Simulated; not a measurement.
# Timings for C10H18O4: PBE and PBE0

C10H18O4 (SMILES CCC(CC(C)OC(C)=O)OC(C)=O) has 32 atoms, and is taken here as neutral and with spin multiplicity 3, which need not be its ground state. A run at the PBE0-D4/def2-SVP level (286 basis functions) took 25 s, on 4 threads of an Arm Neoverse V2. Every run below took under a minute.

Neighbour distances: C–O 1.22 to 1.45 Å, C–C 1.51 to 1.53 Å, C–H 1.10 to 1.11 Å. Single points, run with an electronic-structure code. Settings: def2-SVP (286 functions); unrestricted; no search from other starts. Each run used 4 threads of an Arm Neoverse V2.
- PBE-D4 (started from an earlier run): 30 s; energy −691.33175 hartree
- PBE0-D4: 25 s; energy −691.38478 hartree

No ratio is drawn from the two times, since the runs differ in settings.

The PBE0-D4 run was launched with `dft run in.yaml --threads 4 --pin off --events-out ev --progress --plain --max-ram 6963MiB`.

Times are wall-clock times, each measured once on a shared host, where other jobs can slow it. The program was a development build of December 2026, and later builds may differ in speed. The results hold for the settings shown, and need not be converged.
